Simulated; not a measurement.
What PBE and r²SCAN cost for Sc2InSb3

The system is a crystal of composition Sc2InSb3. A run at the r²SCAN level (6 atoms, 12×12×4 k mesh) needed 1.8 min, on 1 thread of an Arm Neoverse V2. Every run below took under ten minutes.

Cell: 6 atoms, space group P3m1, edges of 4.315, 4.315 and 10.799 Å, angles of 90°, 90° and 120°, 29.03 Å³ per atom. Single points with forces and stress, run with an electronic-structure code. Settings: a 12×12×4 k mesh; no spin polarisation. Each run used 1 thread of an Arm Neoverse V2.

Method  Basis        Gap (eV)  Pressure (GPa)  Largest force (eV/Å)  Wall time  Notes
PBE     PAW, 420 eV  none      0.0             0.003                 5.0 min    also bands on a path, DOS, Bader charges, populations and fields on a grid
r²SCAN  PAW, 500 eV  none      −0.7            0.221                 1.8 min

No cost ratio is given, since the runs differ in settings.

The r²SCAN run was launched with:
    dft run input.yaml --threads 1 --pin off --max-ram 2560MiB --backend cpu --events-out ev --progress --plain --runs-dir out

Times are wall-clock times, each measured once on a shared host, where other jobs can slow it. The times of the program are those of a development build of December 2026. The results hold for the settings shown, and need not be converged.
